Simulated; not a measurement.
# CH8NSi2: results and run times by method

CH8NSi2 (SMILES [SiH3][NH+]1C[SiH2]1) has 12 atoms, and is taken here with a charge of +1 and with spin multiplicity 1. A run at the r²SCAN-D4/def2-SVP level (104 basis functions) needed 1.9 s, on 2 threads of an Arm Neoverse V1. Every run below took under ten seconds.

Neighbour distances include: Si–N 1.84 to 1.88 Å, Si–C 1.87 Å, C–N 1.50 Å, Si–H 1.45 to 1.46 Å. Single points, computed with an electronic-structure code. Each one ran with 2 threads of an Arm Neoverse V1.
- r²SCAN-D4 (def2-SVP, 104 functions; no search from other starts): 1.9 s; energy −676.01966 hartree
- HF (STO-3G, 36 functions): 0.16 s; energy −666.88243 hartree

No cost ratio is given, since the runs differ in settings.

The r²SCAN-D4/def2-SVP run was launched with `dft run input.yaml --threads 2 --pin off --max-ram 4350MiB --events-out events.jsonl --progress --plain --runs-dir runs`.

Each time is the wall time of a single run on a shared host, where other jobs can slow it. The times of the program are those of a development build of December 2026. Unless noted, its times include a search for a lower state from other starts. The results hold for the settings shown, and need not be converged.
